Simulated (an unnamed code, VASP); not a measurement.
# GaP at 5 levels of theory: results, times and hardware

The system is a periodic cell of composition GaP. A run at the B3LYP level (32 atoms, 1×1×1 shifted k mesh) finished in 57 min in VASP, with 1 MPI rank on an Intel Xeon Platinum 8259CL (Cascade Lake).

Cell: 32 atoms, space group F-43m, edges of 9.442 Å, angles of 109.5°, 20.25 Å³ per atom. Single points, run with VASP 6.6.1. Settings: no spin polarisation.

| Method | Basis | k mesh | Gap (eV) | Pressure (GPa) | Wall time | Hardware | Notes |
| --- | --- | --- | --- | --- | --- | --- | --- |
| PBE | PAW (Ga_d, P), 500 eV | 1×1×1 | 1.61 | 3.1 | 3.4 min | 1 MPI rank, Intel Xeon Platinum 8375C (Ice Lake) |  |
| r²SCAN | PAW (Ga_d, P), 550 eV | 1×1×1 shifted | 3.22 | 0.2 | 12 min | 1 MPI rank, AMD EPYC (Zen 5) | symmetry off |
| B3LYP | PAW (Ga_d, P), 400 eV | 1×1×1 shifted | 4.18 | 3.8 | 57 min | 1 MPI rank, Intel Xeon Platinum 8259CL (Cascade Lake) | PRECFOCK = Fast |
| HSE06 | PAW (Ga_d, P), 400 eV | 1×1×1 shifted | 3.83 | 0.3 | 15 min | 1 MPI rank, AMD EPYC (Zen 5) | PRECFOCK = Fast; symmetry off |
| PBE0 | PAW (Ga_d, P), 400 eV | 1×1×1 shifted | 4.55 | 0.2 | 50 min | 1 MPI rank, Intel Xeon Platinum 8259CL (Cascade Lake) | PRECFOCK = Fast |

No ratio to PBE is drawn for the higher levels, since the runs differ in hardware and settings. The times of r²SCAN, B3LYP, HSE06 and PBE0 include a first step with PBE, which took 3.5 min, 6.2 min, 2.6 min and 6.2 min.

The cell is the same as above. Single points with forces, run with the unnamed code. Settings: no spin polarisation.

| Method | Basis | k mesh | Gap (eV) | Pressure (GPa) | Notes |
| --- | --- | --- | --- | --- | --- |
| PBE | PAW (an earlier set), 420 eV | 2×2×2 shifted | 2.29 | – |  |
| r²SCAN | PAW (an earlier set), 500 eV | 1×1×1 shifted | 3.23 | – |  |
| r²SCAN | PAW, 500 eV | 2×2×2 shifted | 2.57 | 0.0 | also stress |

No ratio to PBE is drawn for r²SCAN (GPU) or r²SCAN (CPU), since the runs differ in hardware and settings.

Starting cell: 32 atoms, space group P1, edges of 9.442 Å, angles of 109.5°, 20.25 Å³ per atom. Relaxation of the atoms, run with the unnamed code. Settings: plane waves to 500 eV with PAW; a 2×2×2 shifted k mesh; no spin polarisation; r²SCAN. Result: gap 2.57 eV.

Each step of the B3LYP run was launched with `mpirun -np 1 vasp_std > vasp.out`.

Each time is the wall time of a single run on a shared host, where other jobs can slow it. The unnamed code was a development build of December 2026. Gaps are read on the k mesh, which can miss the band edges. The 1×1×1 mesh is coarse, and a denser one would cost more. The results hold for the settings shown, and need not be converged.
